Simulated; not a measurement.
# Timings for C17H28O: PBE, B2PLYP and more

C17H28O has 46 atoms, and is taken here with a charge of +1 and with spin multiplicity 2. A run at the B2PLYP/def2-TZVP level (726 basis functions) needed 9.0 s, on one NVIDIA H100 GPU and 2 threads of an AMD EPYC 7R13 (Zen 3), building on an earlier run. Every run below took under a minute.

Neighbour distances: C–O 1.44 Å, C–C 1.49 to 1.55 Å, C–H 1.10 to 1.12 Å. No bond of normal length joins C12H17O and C5H11, which come within 2.54 Å. Single points, run with an electronic-structure code. Settings: def2-TZVP (726 functions); unrestricted; no search from other starts; density fitting. Each one ran with one NVIDIA H100 GPU and 2 threads of an AMD EPYC 7R13 (Zen 3).

| Method | Energy (hartree) | Wall time | Notes |
| --- | --- | --- | --- |
| PBE-D4 | −738.87717 | 7.0 s | started from an earlier run |
| r²SCAN-D4 | −739.39789 | 9.5 s | started from an earlier run |
| B3LYP-D4 | −739.89923 | 9.5 s | started from an earlier run |
| PBE0-D4 | −738.96799 | 7.5 s |  |
| ωB97M-V | −739.45139 | 14 s | started from an earlier run |
| B2PLYP | −739.09331 | 9.0 s | 18 frozen orbitals; started from an earlier run |

No ratio to PBE-D4 is drawn for the higher levels, because of different settings or a start from an earlier run.

The B2PLYP run was launched with `dft run in.yaml --threads 2 --pin off --events-out ev --progress --plain --max-ram 22528MiB --backend cuda --devices 0, --max-vram 18GiB`.

Each time is the wall time of a single run on a shared host, where other jobs can slow it. Other jobs may have used the GPU too. The times of the program are those of a development build of December 2026. The results hold for the settings shown, and need not be converged.
